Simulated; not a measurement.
# The cost of calculations on C3H8ClGa

C3H8ClGa has 13 atoms, and is taken here with a charge of +1 and with spin multiplicity 2. A run at the CCSD(T)/def2-TZVPP level (295 basis functions) finished in 51 s, on one NVIDIA H100 GPU and 2 threads of an AMD EPYC 7R13 (Zen 3). Every run below took under a minute.

Neighbour distances: Ga–Cl 2.17 Å, Ga–C 1.96 to 1.97 Å, C–C 1.52 Å, C–H 1.09 to 1.10 Å. Single points, run with an electronic-structure code. Settings: unrestricted. Each run used one NVIDIA H100 GPU and 2 threads of an AMD EPYC 7R13 (Zen 3).

| Method | Basis | Energy (hartree) | Correlation energy (hartree) | Wall time | Notes |
| --- | --- | --- | --- | --- | --- |
| PBE-D4 | def2-TZVPP (295 functions) | −2503.33668 | – | 15 s |  |
| r²SCAN-D4 | def2-TZVPP (295 functions) | −2503.86422 | – | 14 s |  |
| B3LYP-D4 | def2-TZVPP (295 functions) | −2504.06094 | – | 15 s |  |
| PBE0-D4 | def2-TZVPP (295 functions) | −2503.42476 | – | 13 s |  |
| ωB97M-V | def2-TZVPP (295 functions) | −2503.75690 | – | 28 s |  |
| B2PLYP | def2-TZVPP (295 functions) | −2503.35407 | – | 27 s | 17 frozen orbitals |
| MP2 | def2-QZVPP (570 functions) | −2502.07768 | −1.21244 | 37 s | 17 frozen orbitals |
| CCSD(T) | def2-TZVPP (295 functions) | −2501.81795 | −1.01139 | 51 s | 17 frozen orbitals |

No ratio to PBE-D4/def2-TZVPP is drawn for the higher levels, because of different settings or searches for a lower state.

The CCSD(T)/def2-TZVPP run was launched with `dft run in.yaml --threads 2 --pin off --events-out ev --progress --plain --max-ram 32768MiB --backend cuda --devices 0, --max-vram 18GiB`.

Times are wall-clock times, each measured once on a host shared with other jobs, which makes it rough. Other jobs may have used the GPU too. The program was a development build of December 2026, and later builds may differ in speed. Unless noted, its times include a search for a lower state from other starts. The results hold for the settings shown, and need not be converged.
